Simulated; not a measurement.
# CH6GeOSn: results and run times by method

CH6GeOSn (SMILES O=[CH][SnH2][GeH3]) has 10 atoms, and is taken here as neutral and with spin multiplicity 1. A run at the CCSD(T)/def2-TZVPP level (244 basis functions) needed 5.5 min, on 4 threads of an Arm Neoverse V2. Every run below took under ten minutes.

Neighbour distances include: Sn–Ge 2.60 Å, Sn–C 2.21 Å, C–O 1.20 Å, Sn–H 1.71 Å. Single points, run with an electronic-structure code. Settings: core potential. Each one ran with 4 threads of an Arm Neoverse V2.

| Method | Basis | Energy (hartree) | Correlation energy (hartree) | HOMO–LUMO gap (eV) | Dipole (D) | Wall time | Notes |
| --- | --- | --- | --- | --- | --- | --- | --- |
| LDA | def2-TZVPP (244 functions) | −2403.81092 | – | 2.66 | – | 1.6 s |  |
| revPBE-D4 | def2-TZVPP (244 functions) | −2408.12035 | – | 2.82 | – | 2.6 s |  |
| B97M-V | def2-TZVPP (244 functions) | −2407.84077 | – | 3.38 | – | 12 s |  |
| r²SCAN-D4 | def2-TZVPP (244 functions) | −2408.25812 | – | 3.21 | 1.89 | 6.0 s | also forces |
| BHLYP-D4 | def2-TZVPP (244 functions) | −2408.09890 | – | 7.51 | – | 4.5 s |  |
| HSE06-D4 | def2-TZVPP (244 functions) | −2407.85678 | – | 4.38 | – | 4.5 s |  |
| PBE0-D4 | def2-TZVPP (244 functions) | −2407.86440 | – | 5.16 | – | 3.8 s |  |
| B2PLYP | def2-TZVPP (244 functions) | −2407.57924 | – | – | – | 8.0 s | 15 frozen orbitals |
| MP2 | def2-QZVPP (465 functions) | −2406.48395 | −1.48824 | – | – | 30 s | 15 frozen orbitals |
| RPA@PBE | def2-TZVPP (244 functions) | −2406.40375 | −1.53423 | – | – | 7.5 s | 15 frozen orbitals |
| CCSD(T) | def2-TZVPP (244 functions) | −2405.99038 | −1.04393 | – | – | 5.5 min | 15 frozen orbitals |

On like hardware and at like settings, B2PLYP/def2-TZVPP took about 5.0 times as long as LDA/def2-TZVPP, RPA@PBE/def2-TZVPP about 4.7 times and CCSD(T)/def2-TZVPP about 210 times. No ratio to LDA/def2-TZVPP is drawn for r²SCAN-D4/def2-TZVPP or MP2/def2-QZVPP, since the runs differ in settings.

The CCSD(T)/def2-TZVPP run was launched with `dft run in.yaml --threads 4 --pin off --events-out ev --progress --plain --max-ram 10444MiB`.

Each time is the wall time of a single run on a shared host, where other jobs can slow it. The program was a development build of December 2026, and later builds may differ in speed. Unless noted, its times include a search for a lower state from other starts. Results belong to these settings; their convergence is not shown here.
